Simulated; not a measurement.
# Timings for CH5InO: r²SCAN and PBE0

CH5InO (SMILES [CH3][InH][OH]) has 8 atoms, and is taken here as neutral and with spin multiplicity 3, which need not be its ground state. A run at the PBE0/def2-TZVPD level (178 basis functions) needed 35 s, on 1 thread of an Arm Neoverse V2. Every run below took under a minute.

Neighbour distances include: In–O 2.02 Å, In–C 2.16 Å, In–H 1.72 Å, O–H 0.97 Å. Single point, computed with an electronic-structure code. Settings: def2-TZVPD (178 functions); unrestricted; core potential. PBE0 took 35 s on 1 thread of an Arm Neoverse V2. Result: energy −306.20746 hartree.

Another geometry was used too. Neighbour distances include: In–O 1.94 Å, In–C 2.22 Å, In–H 1.71 Å, O–H 0.96 Å. Single point, computed with an electronic-structure code. Settings: def2-SVP (79 functions); unrestricted; no search from other starts; core potential. r²SCAN-D4 took 6.0 s on 1 thread of an Arm Neoverse V2. Result: energy −306.20036 hartree.

The PBE0/def2-TZVPD run was launched with `dft run input.yaml --threads 1 --pin off --max-ram 2610MiB --events-out events.jsonl --progress --plain --runs-dir runs`.

Times are wall-clock times, each measured once on a host shared with other jobs, which makes it rough. The program was a development build of December 2026, and later builds may differ in speed. Unless noted, its times include a search for a lower state from other starts. Results belong to these settings; their convergence is not shown here.
